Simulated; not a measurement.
# The cost of calculations on ZnSi2H4

ZnSi2H4 has 7 atoms, and is taken here as neutral and with spin multiplicity 1. A run at the r²SCAN-D4/def2-SVP level (87 basis functions) needed 1.2 s, on 1 thread of an AMD EPYC 9R45 (Zen 5).

Neighbour distances: Zn–Si 2.39 to 2.40 Å, Zn–H 1.57 Å, Si–H 1.49 to 1.50 Å. Single points, run with an electronic-structure code. Each one ran with 1 thread of an AMD EPYC 9R45 (Zen 5).
- r²SCAN-D4 (def2-SVP, 87 functions; no search from other starts): 1.2 s; energy −2360.12044 hartree, HOMO–LUMO gap 0.79 eV
- HF (STO-3G, 40 functions): 0.94 s; energy −2330.61465 hartree

No ratio is drawn from the two times, since the runs differ in settings.

The r²SCAN-D4/def2-SVP run was launched with `dft run input.yaml --threads 1 --pin off --max-ram 2610MiB --events-out events.jsonl --progress --plain --runs-dir runs`.

Each time is the wall time of a single run on a host shared with other jobs, which makes it rough. The times of the program are those of a development build of December 2026. Unless noted, its times include a search for a lower state from other starts. The results hold for the settings shown, and need not be converged.
